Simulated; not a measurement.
# CH5FGaSi: results and run times by method

CH5FGaSi has 9 atoms, and is taken here as neutral and with spin multiplicity 2. A run at the r²SCAN-D4/def2-SVP level (103 basis functions) finished in 2.1 s, on 2 threads of an Intel Xeon 6975P-C (Granite Rapids). Every run below took under ten seconds.

Neighbour distances include: Ga–Si 2.62 Å, Si–F 1.72 Å, Si–C 1.91 Å, Si–H 1.48 Å. No bond of normal length joins CH4FGaSi and H, which come within 1.96 Å. Single points, run with an electronic-structure code. Settings: unrestricted. Hardware for each run: 2 threads of an Intel Xeon 6975P-C (Granite Rapids).
- r²SCAN-D4 (def2-SVP, 103 functions; no search from other starts): 2.1 s; energy −2354.72762 hartree
- HF (STO-3G, 42 functions): 3.9 s; energy −2324.84519 hartree

No cost ratio is given, since the runs differ in settings. ⟨S²⟩ of the unrestricted determinant reaches 1.47, against 0.75 for a pure spin state.

The r²SCAN-D4/def2-SVP run was launched with `dft run input.yaml --threads 2 --pin off --max-ram 4350MiB --events-out events.jsonl --progress --plain --runs-dir runs`.

Times are wall-clock times, each measured once on a shared host, where other jobs can slow it. The times of the program are those of a development build of December 2026. Unless noted, its times include a search for a lower state from other starts. Results belong to these settings; their convergence is not shown here.
